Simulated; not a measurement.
# ZnGa63N64 at 2 levels of theory: results, times and hardware

The system is a supercell of composition ZnGa63N64 with a charge of −1 per cell. A relaxation of the atoms at the HSE06 level (128 atoms, 1×1×1 k mesh) finished in 18 min, on 16 threads of an AMD EPYC 7R43 (Zen 3).

Starting cell: 128 atoms, edges of 12.760, 12.760 and 10.378 Å, angles of 90°, 90° and 120°, 11.43 Å³ per atom. Relaxation of the atoms, computed with an electronic-structure code. Further output: field gradients. Settings: plane waves to 450 eV with PAW; a 1×1×1 k mesh; no spin polarisation. HSE06 took 18 min on 16 threads of an AMD EPYC 7R43 (Zen 3). Result: gap 3.08 eV.

Starting cell: 128 atoms, edges of 12.760, 12.760 and 10.378 Å, angles of 90°, 90° and 120°, 11.43 Å³ per atom. Its atoms' positions may differ from those above. Relaxation of the atoms, computed with an electronic-structure code. Further output: field gradients. Settings: plane waves to 450 eV with PAW; a 1×1×1 k mesh; no spin polarisation. PBE took 79 s on 16 threads of an AMD EPYC 7R43 (Zen 3). Result: gap 1.76 eV.

The HSE06 run was launched with `dft run input.yaml --threads 16 --pin off --max-ram 57344MiB --backend cpu --events-out ev --progress --plain --runs-dir out`.

Times are wall-clock times, each measured once on a shared host, where other jobs can slow it. The times of the program are those of a development build of December 2026. Gaps lie between the cell's highest filled and lowest empty level on the k mesh. Results belong to these settings; their convergence is not shown here.
